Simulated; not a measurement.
How long does CCSD(T) take for CH7AlFNSi?

CH7AlFNSi (SMILES C[N]([SiH3])[AlH][F]) has 12 atoms, and is taken here as neutral and with spin multiplicity 1. A run at the CCSD(T)/def2-TZVPP level (275 basis functions) took 8.8 min, on 4 threads of an Arm Neoverse V1. Every run below took under ten minutes.

Neighbour distances include: Al–F 1.65 Å, Si–N 1.73 Å, Al–N 1.77 Å, C–N 1.46 Å. Single points, run with an electronic-structure code. Each run used 4 threads of an Arm Neoverse V1.

Method     Basis                       Energy (hartree)  Correlation energy (hartree)  HOMO–LUMO gap (eV)  Dipole (D)  Wall time  Notes
PBE-D4     def2-TZVPP (275 functions)  −728.54215        –                             4.84                2.02        2.9 s      also forces
r²SCAN-D4  def2-TZVPP (275 functions)  −728.90279        –                             5.46                2.03        5.5 s      also forces
PBE0-D4    def2-TZVPP (275 functions)  −728.60769        –                             6.88                –           3.5 s
ωB97M-V    def2-TZVPP (275 functions)  −728.93989        –                             10.70               2.02        13 s       also forces
ωB97X-V    def2-TZVPP (275 functions)  −728.90603        –                             11.12               –           9.5 s
B2PLYP     def2-TZVPP (275 functions)  −728.68309        –                             –                   –           6.5 s      13 frozen orbitals
MP2        def2-QZVPP (521 functions)  −727.84613        −0.90883                      –                   –           26 s       13 frozen orbitals
CCSD(T)    def2-TZVPP (275 functions)  −727.82857        −0.91787                      –                   –           8.8 min    13 frozen orbitals

At the same numerical settings on the same kind of machine, r²SCAN-D4/def2-TZVPP took about 1.9 times as long as PBE-D4/def2-TZVPP, and ωB97M-V/def2-TZVPP about 4.5 times. No ratio to PBE-D4/def2-TZVPP is drawn for the other higher levels, since the runs differ in settings.

The CCSD(T)/def2-TZVPP run was launched with:
    dft run in.yaml --threads 4 --pin off --events-out ev --progress --plain --max-ram 10444MiB

Each time is the wall time of a single run on a host shared with other jobs, which makes it rough. The times of the program are those of a development build of December 2026. Unless noted, its times include a search for a lower state from other starts. Results belong to these settings; their convergence is not shown here.
